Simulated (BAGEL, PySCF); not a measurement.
The cost of calculations on C2H2ClS

C2H2ClS (SMILES C=C([S-])Cl) has 6 atoms, and is taken here with a charge of −1 and with spin multiplicity 1. A run at the CCSD(T)/6-31++G** level (92 basis functions) needed 47 s in PySCF, on 1 thread of an Arm Neoverse N1.

Neighbour distances: C–Cl 1.83 Å, C–S 1.67 Å, C–C 1.34 Å, C–H 1.08 Å. Single points, run with BAGEL 1.2.2. Settings: def2-SVPD (110 functions); density fitting with qzvpp-jkfit. Each one ran with 1 thread of an Arm Neoverse V2.

Method  Energy (hartree)  HOMO–LUMO gap (eV)  Wall time
HF      −933.62007        8.97                1.7 s
B3LYP   −935.56483        4.68                7.5 s
PBE0    −935.14747        5.14                6.9 s

No ratio to HF is drawn for B3LYP or PBE0, because of a very short run.

The geometry is the same as above. Single points, run with PySCF 2.14.0. Hardware for each run: 1 thread of an Arm Neoverse N1.

Method   Basis                     Energy (hartree)  Correlation energy (hartree)  HOMO–LUMO gap (eV)  Wall time  Notes
AM05     6-31G (48 functions)      −932.50533        –                             4.05                6.6 s      density fitting
CCSD(T)  6-31++G** (92 functions)  −934.48914        −0.58528                      –                   47 s       12 frozen orbitals

No cost ratio is given, since the runs differ in settings. The highest filled level lies above zero in at least one run, where the extra charge is then held only by the finite basis.

The CCSD(T)/6-31++G** run was launched with:
    OMP_NUM_THREADS=1 python input.py

Each time is the wall time of a single run on a host shared with other jobs, which makes it rough. Results belong to these settings; their convergence is not shown here.
